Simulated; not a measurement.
# The cost of calculations on C3H5AlCl2

C3H5AlCl2 has 11 atoms, and is taken here as neutral and with spin multiplicity 1. A run at the CCSD(T)/def2-SVP level (121 basis functions) finished in 15 s, on 2 threads of an Arm Neoverse V1. Every run below took under a minute.

Neighbour distances: Al–Cl 2.10 Å, Al–C 1.91 Å, C–C 1.35 to 1.49 Å, C–H 1.10 Å. Single points, computed with an electronic-structure code. Hardware for each run: 2 threads of an Arm Neoverse V1.
- PBE0 (def2-SVPD, 178 functions; also forces): 7.2 s; energy −1279.30337 hartree, HOMO–LUMO gap 6.56 eV, dipole 3.13 D
- MP2 (def2-TZVPP, 289 functions; 18 frozen orbitals): 9.9 s; energy −1278.59501 hartree, correlation energy −0.93783 hartree
- CCSD(T) (def2-SVP, 121 functions; 18 frozen orbitals): 15 s; energy −1277.93799 hartree, correlation energy −0.80766 hartree

No ratio to PBE0/def2-SVPD is drawn for MP2/def2-TZVPP or CCSD(T)/def2-SVP, since the runs differ in settings.

Another geometry was used too. Neighbour distances: Al–Cl 2.03 to 2.04 Å, Al–C 1.97 Å, C–C 1.34 to 1.50 Å, C–H 1.08 to 1.09 Å. Single point, run with an electronic-structure code. Settings: def2-SVP (121 functions); no search from other starts. r²SCAN-D4 took 3.3 s on 2 threads of an Arm Neoverse V1. Result: energy −1279.68155 hartree, HOMO–LUMO gap 5.05 eV.

The CCSD(T)/def2-SVP run was launched with `dft run input.yaml --threads 2 --pin off --max-ram 5220MiB --events-out events.jsonl --progress --plain --runs-dir runs`.

Times are wall-clock times, each measured once on a shared host, where other jobs can slow it. The program was a development build of December 2026, and later builds may differ in speed. Unless noted, its times include a search for a lower state from other starts. Results belong to these settings; their convergence is not shown here.
